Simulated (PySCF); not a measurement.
# How long does PBE0 take for C6H4BF4?

C6H4BF4 (SMILES Fc1cc[b-](C(F)(F)F)cc1) has 15 atoms, and is taken here with a charge of −1 and with spin multiplicity 1. An NMR calculation at the PBE0/pcSseg-1 level (207 basis functions) took 20 s in PySCF, on 2 threads of an Intel Xeon 6975P-C (Granite Rapids).

Neighbour distances: C–F 1.36 Å, C–C 1.39 to 1.40 Å, B–C 1.50 to 1.61 Å, C–H 1.10 Å. NMR calculations, computed with PySCF 2.14.0 (with in-house routines). Settings: density fitting. Each run used 2 threads of an Intel Xeon 6975P-C (Granite Rapids).
- CAM-B3LYP (pcSseg-2, 452 functions): 1.7 min; mean C shielding 41.9 ppm, mean H shielding 24.45 ppm, HOMO–LUMO gap 7.51 eV
- PBE0 (pcSseg-1, 207 functions; also field gradients): 20 s; mean C shielding 50.8 ppm, mean H shielding 24.54 ppm, HOMO–LUMO gap 5.59 eV

No ratio is drawn from the two times, since the runs differ in settings.

Times are wall-clock times, each measured once on a shared host, where other jobs can slow it. The results hold for the settings shown, and need not be converged.
